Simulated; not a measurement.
# The cost of calculations on CH8O4Si2

CH8O4Si2 (SMILES CO[Si](O)(O)O[SiH3]) has 15 atoms, and is taken here as neutral and with spin multiplicity 1. A run at the CCSD(T)/def2-TZVPP level (351 basis functions) took 11 s, on one NVIDIA H100 GPU and 2 threads of an AMD EPYC 7R13 (Zen 3). Every run below took under a minute.

Neighbour distances include: Si–O 1.62 to 1.64 Å, C–O 1.41 Å, Si–H 1.48 to 1.49 Å, O–H 0.96 Å. Single points, computed with an electronic-structure code. Each run used one NVIDIA H100 GPU and 2 threads of an AMD EPYC 7R13 (Zen 3).

| Method | Basis | Energy (hartree) | Correlation energy (hartree) | HOMO–LUMO gap (eV) | Dipole (D) | Wall time | Notes |
| --- | --- | --- | --- | --- | --- | --- | --- |
| PBE-D4 | def2-TZVPP (351 functions) | −922.54362 | – | 6.07 | 1.32 | 2.8 s | also forces |
| r²SCAN-D4 | def2-TZVPP (351 functions) | −923.00391 | – | 6.93 | 1.36 | 3.3 s | also forces |
| PBE0-D4 | def2-TZVPP (351 functions) | −922.61259 | – | 8.58 | – | 3.3 s |  |
| ωB97M-V | def2-TZVPP (351 functions) | −923.07319 | – | 12.58 | 1.35 | 4.6 s | also forces |
| ωB97X-V | def2-TZVPP (351 functions) | −923.01851 | – | 13.03 | – | 4.0 s |  |
| B2PLYP | def2-TZVPP (351 functions) | −922.75797 | – | – | – | 3.5 s | 15 frozen orbitals |
| MP2 | def2-QZVPP (665 functions) | −921.79451 | −1.46550 | – | – | 4.8 s | 15 frozen orbitals |
| CCSD(T) | def2-TZVPP (351 functions) | −921.74137 | −1.44886 | – | – | 11 s | 15 frozen orbitals |

No ratio to PBE-D4/def2-TZVPP is drawn for the higher levels, because of different settings or a GPU on a shared host.

The CCSD(T)/def2-TZVPP run was launched with `dft run in.yaml --threads 2 --pin off --events-out ev --progress --plain --max-ram 22528MiB --backend cuda --devices 0, --max-vram 18GiB`.

Times are wall-clock times, each measured once on a host shared with other jobs, which makes it rough. Other jobs may have used the GPU too. The program was a development build of December 2026, and later builds may differ in speed. Unless noted, its times include a search for a lower state from other starts. The results hold for the settings shown, and need not be converged.
